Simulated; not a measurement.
# NbI5: results and run times by method

The system is a crystal of composition NbI5. A relaxation of cell and atoms at the r²SCAN+rVV10 level (6 atoms, 12×12×2 k mesh) took 6.1 min, on 2 threads of an Intel Xeon Platinum 8259CL (Cascade Lake). Every run below took under ten minutes.

Starting cell: 6 atoms, space group P-6m2, edges of 3.532, 3.532 and 16.847 Å, angles of 90°, 90° and 120°, 30.33 Å³ per atom. Relaxation of cell and atoms, run with an electronic-structure code. Further output: fields on a grid. Settings: plane waves to 500 eV with PAW; a 12×12×2 k mesh; no spin polarisation. r²SCAN+rVV10 took 6.1 min on 2 threads of an Intel Xeon Platinum 8259CL (Cascade Lake). Result: relaxed volume 32.15 Å³/atom, no gap.

Starting cell: 6 atoms, space group P-6m2, edges of 3.831, 3.831 and 19.666 Å, angles of 90°, 90° and 120°, 41.67 Å³ per atom. Relaxation of cell and atoms, computed with an electronic-structure code. Settings: plane waves to 420 eV with PAW; a 6×6×2 k mesh; no spin polarisation. PBEsol took 2.6 min on 2 threads of an Intel Xeon Platinum 8259CL (Cascade Lake). Result: relaxed volume 30.33 Å³/atom, no gap.

The r²SCAN+rVV10 run was launched with `dft run input.yaml --threads 2 --pin off --max-ram 2211MiB --backend cpu --events-out ev --progress --plain --runs-dir out`.

Each time is the wall time of a single run on a host shared with other jobs, which makes it rough. The program was a development build of December 2026, and later builds may differ in speed. The results hold for the settings shown, and need not be converged.
